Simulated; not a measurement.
What PBE and r²SCAN cost for W4B6

The system is a slab of composition W4B6. A run at the r²SCAN level (10 atoms, 12×12×3 k mesh) needed 36 s, on 1 thread of an Intel Xeon Platinum 8488C (Sapphire Rapids). Every run below took under five minutes.

Cell: 10 atoms, edges of 3.006, 3.006 and 25.054 Å, angles of 90°, 90° and 120°. Single points with forces and stress, computed with an electronic-structure code. Settings: no spin polarisation. Each run used 1 thread of an Intel Xeon Platinum 8488C (Sapphire Rapids).

Method  Basis        k mesh   Gap (eV)  Largest force (eV/Å)  Wall time  Notes
PBE     PAW, 420 eV  12×12×1  none      1.814                 15 s       also fields on a grid
r²SCAN  PAW, 500 eV  12×12×3  none      2.171                 36 s

No cost ratio is given, since the runs differ in settings. The forces show that the atoms are well away from equilibrium.

The starting cell is the same as above. Relaxation of the atoms, run with an electronic-structure code. Further output: fields on a grid. Settings: plane waves to 500 eV with PAW; a 12×12×1 k mesh; no spin polarisation. r²SCAN took 2.6 min on 1 thread of an Intel Xeon Platinum 8488C (Sapphire Rapids). Result: no gap.

The r²SCAN (single point) run was launched with:
    dft run input.yaml --threads 1 --pin off --max-ram 3072MiB --backend cpu --events-out ev --progress --plain --runs-dir out

Each time is the wall time of a single run on a shared host, where other jobs can slow it. The program was a development build of December 2026, and later builds may differ in speed. The results hold for the settings shown, and need not be converged.
